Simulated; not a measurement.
# C2H6FO at 12 levels of theory: results, times and hardware

C2H6FO has 10 atoms, and is taken here with a charge of −1 and with spin multiplicity 1. A run at the CCSD(T)/def2-TZVPPD level (256 basis functions) needed 99 s, on 4 threads of a virtual AMD Turin.

Neighbour distances: C–O 1.35 Å, C–H 1.08 to 1.12 Å. No bond of normal length joins F, CH3 and CH3O, which come within 1.75 Å. The geometry comes from a search for a transition state. Single points, computed with an electronic-structure code. Each run used 4 threads of a virtual AMD Turin.

| Method | Basis | Energy (hartree) | Correlation energy (hartree) | HOMO–LUMO gap (eV) | Wall time | Notes |
| --- | --- | --- | --- | --- | --- | --- |
| LDA | def2-TZVPPD (256 functions) | −253.02803 | – | – | 1.1 s |  |
| PBE-D4 | def2-TZVPPD (256 functions) | −254.68711 | – | – | 1.7 s |  |
| B97M-V | def2-TZVPPD (256 functions) | −254.89829 | – | – | 6.0 s |  |
| r²SCAN-D4 | def2-TZVPPD (256 functions) | −254.83297 | – | – | 2.7 s |  |
| HF | STO-3G (26 functions) | −249.81152 | – | – | 0.15 s |  |
| B3LYP-D4 | def2-TZVPPD (256 functions) | −254.98331 | – | – | 2.5 s |  |
| PBE0-D4 | def2-TZVPPD (256 functions) | −254.68307 | – | 5.21 | 2.2 s |  |
| ωB97M-V | def2-TZVPPD (256 functions) | −254.85557 | – | – | 6.0 s |  |
| B2PLYP | def2-TZVPPD (256 functions) | −254.78309 | – | – | 4.5 s | 4 frozen orbitals |
| MP2 | def2-QZVPPD (456 functions) | −254.52240 | −0.96584 | – | 16 s | 4 frozen orbitals |
| RPA@PBE | def2-TZVPPD (256 functions) | −254.92611 | −1.44423 | – | 4.1 s | 4 frozen orbitals |
| CCSD(T) | def2-TZVPPD (256 functions) | −254.50692 | −0.96085 | – | 99 s | 4 frozen orbitals |

With matching settings and hardware, B2PLYP/def2-TZVPPD took about 2.6 times as long as PBE-D4/def2-TZVPPD, RPA@PBE/def2-TZVPPD about 2.4 times and CCSD(T)/def2-TZVPPD about 58 times. No ratio to PBE-D4/def2-TZVPPD is drawn for MP2/def2-QZVPPD, since the runs differ in settings.

The CCSD(T)/def2-TZVPPD run was launched with `dft run in.yaml --threads 4 --pin off --events-out ev --progress --plain --max-ram 9574MiB`.

Times are wall-clock times, each measured once on a host shared with other jobs, which makes it rough. The times of the program are those of a development build of December 2026. Unless noted, its times include a search for a lower state from other starts. The results hold for the settings shown, and need not be converged.
